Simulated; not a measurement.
# CH2BGaN at 2 levels of theory: results, times and hardware

CH2BGaN (SMILES [CH]1[B]2[Ga][N]12.[H]) has 6 atoms, and is taken here as neutral and with spin multiplicity 2. A run at the r²SCAN-D4/def2-SVP level (84 basis functions) needed 2.5 s, on 2 threads of an Intel Xeon at 2.7 GHz. Every run below took under ten seconds.

Neighbour distances include: Ga–N 2.06 Å, Ga–B 2.48 Å, C–N 1.28 Å, B–N 1.53 Å. No bond of normal length joins CHBGaN and H, which come within 1.51 Å. Single points, run with an electronic-structure code. Settings: unrestricted. Each run used 2 threads of an Intel Xeon at 2.7 GHz.
- r²SCAN-D4 (def2-SVP, 84 functions; no search from other starts): 2.5 s; energy −2043.14023 hartree
- HF (STO-3G, 35 functions): 6.0 s; energy −2017.38706 hartree

No cost ratio is given, since the runs differ in settings. ⟨S²⟩ of the unrestricted determinant reaches 2.38, against 0.75 for a pure spin state.

The r²SCAN-D4/def2-SVP run was launched with `dft run input.yaml --threads 2 --pin off --max-ram 4350MiB --events-out events.jsonl --progress --plain --runs-dir runs`.

Each time is the wall time of a single run on a shared host, where other jobs can slow it. The program was a development build of December 2026, and later builds may differ in speed. Unless noted, its times include a search for a lower state from other starts. Results belong to these settings; their convergence is not shown here.
